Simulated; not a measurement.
What r²SCAN and CCSD(T) cost for CBFSi

CBFSi (SMILES FB=C=[Si]) has 4 atoms, and is taken here as neutral and with spin multiplicity 1. A run at the CCSD(T)/def2-TZVPP level (135 basis functions) finished in 16 s, on 1 thread of an Intel Xeon at 2.5 GHz (Skylake/Cascade Lake). Every run below took under a minute.

Neighbour distances: Si–C 1.68 Å, B–F 1.28 Å, B–C 1.38 Å. Single points, computed with an electronic-structure code. Each one ran with 1 thread of an Intel Xeon at 2.5 GHz (Skylake/Cascade Lake).

Method   Basis                       Energy (hartree)  Correlation energy (hartree)  HOMO–LUMO gap (eV)  Dipole (D)  Wall time  Notes
PBE0     def2-TZVPD (157 functions)  −452.01931        –                             5.07                0.16        8.7 s      also forces
CCSD(T)  def2-TZVPP (135 functions)  −451.57180        −0.61581                      –                   –           16 s       8 frozen orbitals

No cost ratio is given, since the runs differ in settings.

Another geometry was used too. Neighbour distances: Si–C 1.75 Å, B–F 1.31 Å, B–C 1.36 Å. Single point, computed with an electronic-structure code. Settings: def2-SVP (60 functions); no search from other starts. r²SCAN-D4 took 2.2 s on 1 thread of an Intel Xeon at 2.5 GHz (Skylake/Cascade Lake). Result: energy −451.91789 hartree.

The CCSD(T)/def2-TZVPP run was launched with:
    dft run input.yaml --threads 1 --pin off --max-ram 2610MiB --events-out events.jsonl --progress --plain --runs-dir runs

Each time is the wall time of a single run on a shared host, where other jobs can slow it. The program was a development build of December 2026, and later builds may differ in speed. Unless noted, its times include a search for a lower state from other starts. Results belong to these settings; their convergence is not shown here.
